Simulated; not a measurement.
# How long does CCSD(T) take for CH6GeOSi?

CH6GeOSi (SMILES [OH][GeH]1[CH2][SiH2]1) has 10 atoms, and is taken here as neutral and with spin multiplicity 1. A run at the CCSD(T)/def2-TZVPP level (236 basis functions) finished in 39 s, on 4 threads of an Intel Xeon 6975P-C (Granite Rapids). Every run below took under a minute.

Neighbour distances include: Ge–Si 2.30 Å, Ge–O 1.78 Å, Ge–C 1.98 Å, Si–C 1.89 Å. Single points, computed with an electronic-structure code. Hardware for each run: 4 threads of an Intel Xeon 6975P-C (Granite Rapids).

| Method | Basis | Energy (hartree) | Correlation energy (hartree) | HOMO–LUMO gap (eV) | Dipole (D) | Wall time | Notes |
| --- | --- | --- | --- | --- | --- | --- | --- |
| PBE-D4 | def2-TZVPP (236 functions) | −2482.87901 | – | 4.15 | 1.01 | 1.9 s | also forces |
| r²SCAN-D4 | def2-TZVPP (236 functions) | −2483.38030 | – | 4.63 | 1.10 | 2.8 s | also forces |
| B3LYP-D4 | def2-TZVPP (236 functions) | −2483.55665 | – | 5.59 | 1.25 | 3.3 s | also forces |
| PBE0-D4 | def2-TZVPP (236 functions) | −2482.96690 | – | 6.03 | – | 2.3 s |  |
| ωB97X-V | def2-TZVPP (236 functions) | −2483.20036 | – | 10.23 | – | 4.4 s |  |
| B2PLYP | def2-TZVPP (236 functions) | −2482.89504 | – | – | – | 3.7 s | 16 frozen orbitals |
| MP2 | def2-QZVPP (453 functions) | −2481.70898 | −1.09666 | – | – | 16 s | 16 frozen orbitals |
| CCSD(T) | def2-TZVPP (236 functions) | −2481.41340 | −0.85737 | – | – | 39 s | 16 frozen orbitals |

On like hardware and at like settings, r²SCAN-D4/def2-TZVPP took about 1.5 times as long as PBE-D4/def2-TZVPP, and B3LYP-D4/def2-TZVPP about 1.7 times. No ratio to PBE-D4/def2-TZVPP is drawn for the other higher levels, since the runs differ in settings.

The CCSD(T)/def2-TZVPP run was launched with `dft run in.yaml --threads 4 --pin off --events-out ev --progress --plain --max-ram 10444MiB`.

Each time is the wall time of a single run on a shared host, where other jobs can slow it. The times of the program are those of a development build of December 2026. Unless noted, its times include a search for a lower state from other starts. Results belong to these settings; their convergence is not shown here.
